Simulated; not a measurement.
# How long does CCSD(T) take for N2H7?

N2H7 (SMILES N.[NH4+]) has 9 atoms, and is taken here with a charge of +1 and with spin multiplicity 1. A run at the CCSD(T)/def2-TZVPPD level (193 basis functions) took 47 s, on 2 threads of an Arm Neoverse N1.

Neighbour distances: N–H 1.02 to 1.18 Å. No bond of normal length joins NH4 and NH3, which come within 1.46 Å. Single points, computed with an electronic-structure code. Each run used 2 threads of an Arm Neoverse N1.

| Method | Basis | Energy (hartree) | Correlation energy (hartree) | HOMO–LUMO gap (eV) | Wall time | Notes |
| --- | --- | --- | --- | --- | --- | --- |
| PBE-D4 | def2-TZVPPD (193 functions) | −113.41086 | – | – | 2.5 s |  |
| revPBE-D4 | def2-TZVPPD (193 functions) | −113.52863 | – | – | 2.5 s |  |
| B97M-V | def2-TZVPPD (193 functions) | −113.52671 | – | – | 9.5 s |  |
| r²SCAN-D4 | def2-TZVPPD (193 functions) | −113.48563 | – | – | 4.2 s |  |
| B3LYP-D4 | def2-TZVPPD (193 functions) | −113.56330 | – | – | 3.2 s |  |
| HSE06-D4 | def2-TZVPPD (193 functions) | −113.41479 | – | – | 3.4 s |  |
| PBE0-D4 | def2-TZVPPD (193 functions) | −113.42117 | – | 9.52 | 3.2 s |  |
| B2PLYP | def2-TZVPPD (193 functions) | −113.45578 | – | – | 6.0 s | 2 frozen orbitals |
| MP2 | def2-QZVPPD (357 functions) | −113.33076 | −0.50653 | – | 18 s | 2 frozen orbitals |
| CCSD(T) | def2-TZVPPD (193 functions) | −113.33677 | −0.51758 | – | 47 s | 2 frozen orbitals |

On like hardware and at like settings, PBE0-D4/def2-TZVPPD took about 1.3 times as long as PBE-D4/def2-TZVPPD, B2PLYP/def2-TZVPPD about 2.4 times and CCSD(T)/def2-TZVPPD about 19 times. No ratio to PBE-D4/def2-TZVPPD is drawn for MP2/def2-QZVPPD, since the runs differ in settings.

The CCSD(T)/def2-TZVPPD run was launched with `dft run in.yaml --threads 2 --pin off --events-out ev --progress --plain --max-ram 5222MiB`.

Times are wall-clock times, each measured once on a shared host, where other jobs can slow it. The times of the program are those of a development build of December 2026. Unless noted, its times include a search for a lower state from other starts. The results hold for the settings shown, and need not be converged.
